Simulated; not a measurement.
SnH3O3Br: results and run times by method

SnH3O3Br (SMILES [OH][Sn]([OH])([OH])[Br]) has 8 atoms, and is taken here as neutral and with spin multiplicity 3, which need not be its ground state. A run at the CCSD(T)/def2-SVP level (115 basis functions) finished in 68 s, on 2 threads of an Intel Xeon Gold 6455B (Sapphire Rapids). Every run below took under five minutes.

Neighbour distances: Sn–Br 2.84 Å, Sn–O 2.00 to 2.13 Å, O–H 0.97 Å. Single points, computed with an electronic-structure code. Settings: unrestricted; core potential. Each run used 2 threads of an Intel Xeon Gold 6455B (Sapphire Rapids).

Method   Basis                       Energy (hartree)  Correlation energy (hartree)  Wall time  Notes
MP2      def2-TZVPP (233 functions)  −3013.50222       −1.30266                      36 s       16 frozen orbitals
CCSD(T)  def2-SVP (115 functions)    −3012.51449       −0.94116                      68 s       16 frozen orbitals

No ratio is drawn from the two times, since the runs differ in settings.

Another geometry was used too. Neighbour distances: Sn–Br 2.48 Å, Sn–O 1.96 Å, O–H 0.97 Å. Single point, computed with an electronic-structure code. Settings: def2-TZVPD (260 functions); unrestricted; core potential. PBE0 took 2.2 min on 2 threads of an Intel Xeon Gold 6455B (Sapphire Rapids). Result: energy −3015.43649 hartree.

The CCSD(T)/def2-SVP run was launched with:
    dft run input.yaml --threads 2 --pin off --max-ram 5220MiB --events-out events.jsonl --progress --plain --runs-dir runs

Each time is the wall time of a single run on a shared host, where other jobs can slow it. The times of the program are those of a development build of December 2026. Unless noted, its times include a search for a lower state from other starts. The results hold for the settings shown, and need not be converged.
